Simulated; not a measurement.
# The cost of calculations on C2H3BGa

C2H3BGa has 7 atoms, and is taken here with a charge of −1 and with spin multiplicity 1. A run at the r²SCAN-D4/def2-SVPD level (122 basis functions) needed 1.9 s, on 2 threads of an Arm Neoverse V1. Every run below took under ten seconds.

Neighbour distances: Ga–C 2.19 Å, C–C 1.24 Å, B–C 1.48 Å, B–H 1.19 Å. No bond of normal length joins C2H2BGa and H, which come within 2.22 Å. Single points, computed with an electronic-structure code. Each run used 2 threads of an Arm Neoverse V1.
- r²SCAN-D4 (def2-SVPD, 122 functions; no search from other starts): 1.9 s; energy −2027.21270 hartree
- HF (STO-3G, 36 functions): 0.66 s; energy −2001.40896 hartree

No ratio is drawn from the two times, since the runs differ in settings.

The r²SCAN-D4/def2-SVPD run was launched with `dft run input.yaml --threads 2 --pin off --max-ram 4350MiB --events-out events.jsonl --progress --plain --runs-dir runs`.

Times are wall-clock times, each measured once on a shared host, where other jobs can slow it. The program was a development build of December 2026, and later builds may differ in speed. Unless noted, its times include a search for a lower state from other starts. Results belong to these settings; their convergence is not shown here.
